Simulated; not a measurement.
# CH3FSSi: results and run times by method

CH3FSSi (SMILES F[SiH]=CS) has 7 atoms, and is taken here as neutral and with spin multiplicity 1. A geometry optimisation at the B3LYP-D4/def2-SVP level (79 basis functions) needed 36 s, on 2 threads of an Arm Neoverse N1.

Neighbour distances at the start include: Si–F 1.61 Å, C–S 1.79 Å, Si–C 1.76 Å, S–H 1.34 Å. Geometry optimisations, run with an electronic-structure code. Settings: def2-SVP (79 functions).

| Method | Energy (hartree) | Dipole (D) | Wall time | Hardware | Notes |
| --- | --- | --- | --- | --- | --- |
| B3LYP-D4 | −827.14754 | 1.11 | 36 s | 2 threads, Arm Neoverse N1 | unrestricted |
| PBE0-D4 | −826.70192 | 1.19 | 35 s | 1 thread, Arm Neoverse V2 |  |

No cost ratio is given, since the runs differ in hardware and settings.

The B3LYP-D4 run was launched with `dft run input.yaml --threads 2 --pin off --max-ram 3072MiB --backend cpu --events-out ev --progress --plain --runs-dir out`.

Each time is the wall time of a single run on a shared host, where other jobs can slow it. The program was a development build of December 2026, and later builds may differ in speed. Unless noted, its times include a search for a lower state from other starts. Results belong to these settings; their convergence is not shown here.
